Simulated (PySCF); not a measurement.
# Timings for C5H4N2OS: WP04 and PBE0

C5H4N2OS (SMILES C#Cc1snnc1OC) has 13 atoms, and is taken here as neutral and with spin multiplicity 1. An NMR calculation at the PBE0/pcSseg-1 level (180 basis functions) took 26 s in PySCF, on 1 thread of an Arm Neoverse V2. Every run below took under a minute.

Neighbour distances include: N–S 1.64 Å, C–S 1.72 Å, N–N 1.27 Å, C–O 1.33 to 1.42 Å. NMR calculations, computed with PySCF 2.14.0 (with in-house routines). Settings: density fitting. Each one ran with 1 thread of an Arm Neoverse V2.
- PBE0 (pcSseg-1, 180 functions; also field gradients and a triplet excitation): 26 s; mean C shielding 78.8 ppm, mean H shielding 27.32 ppm, HOMO–LUMO gap 4.81 eV
- WP04 (Sadlej pVTZ, 260 functions): 47 s; mean C shielding 86.2 ppm, mean H shielding 27.70 ppm, HOMO–LUMO gap 3.84 eV

No cost ratio is given, since the runs differ in settings.

Each time is the wall time of a single run on a host shared with other jobs, which makes it rough. Results belong to these settings; their convergence is not shown here.
